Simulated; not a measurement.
# Timings for C4H11BO: HF and r²SCAN

C4H11BO (SMILES BC(C)COC) has 17 atoms, and is taken here as neutral and with spin multiplicity 1. A run at the r²SCAN-D4/def2-SVP level (139 basis functions) needed 2.6 s, on 2 threads of an Intel Xeon Platinum 8259CL (Cascade Lake). Every run below took under ten seconds.

Neighbour distances include: C–O 1.40 to 1.41 Å, C–C 1.53 Å, B–C 1.58 Å, C–H 1.09 to 1.10 Å. Single points, run with an electronic-structure code. Each run used 2 threads of an Intel Xeon Platinum 8259CL (Cascade Lake).

| Method | Basis | Energy (hartree) | HOMO–LUMO gap (eV) | Wall time | Notes |
| --- | --- | --- | --- | --- | --- |
| r²SCAN-D4 | def2-SVP (139 functions) | −258.72013 | 4.35 | 2.6 s | no search from other starts |
| HF | STO-3G (41 functions) | −254.23307 | – | 0.42 s |  |

No cost ratio is given, since the runs differ in settings.

The r²SCAN-D4/def2-SVP run was launched with `dft run input.yaml --threads 2 --pin off --max-ram 5220MiB --events-out events.jsonl --progress --plain --runs-dir runs`.

Each time is the wall time of a single run on a shared host, where other jobs can slow it. The times of the program are those of a development build of December 2026. Unless noted, its times include a search for a lower state from other starts. Results belong to these settings; their convergence is not shown here.
